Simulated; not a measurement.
# BSi3NH10O: results and run times by method

BSi3NH10O (SMILES B[SiH]([SiH3])[SiH](N)O) has 16 atoms, and is taken here as neutral and with spin multiplicity 1. A geometry optimisation at the B3LYP-D4/6-31G level (86 basis functions) took 3.3 min, on 1 thread of an Arm Neoverse V2.

Neighbour distances at the start include: Si–Si 2.20 to 2.25 Å, Si–O 1.79 Å, Si–N 1.74 Å, B–Si 1.94 Å. Geometry optimisations, computed with an electronic-structure code.

| Method | Basis | Energy (hartree) | Dipole (D) | Wall time | Hardware | Notes |
| --- | --- | --- | --- | --- | --- | --- |
| PBE-D4 | STO-3G (52 functions) | −1016.49236 | 1.56 | 31 s | 1 thread, Intel Xeon 6975P-C (Granite Rapids) | no search from other starts |
| B3LYP-D4 | 6-31G (86 functions) | −1029.24729 | 2.36 | 3.3 min | 1 thread, Arm Neoverse V2 |  |

No cost ratio is given, since the runs differ in hardware and settings.

The B3LYP-D4/6-31G run was launched with `dft run input.yaml --threads 1 --pin off --max-ram 2048MiB --backend cpu --events-out ev --progress --plain --runs-dir out`.

Each time is the wall time of a single run on a shared host, where other jobs can slow it. The times of the program are those of a development build of December 2026. Unless noted, its times include a search for a lower state from other starts. Results belong to these settings; their convergence is not shown here.
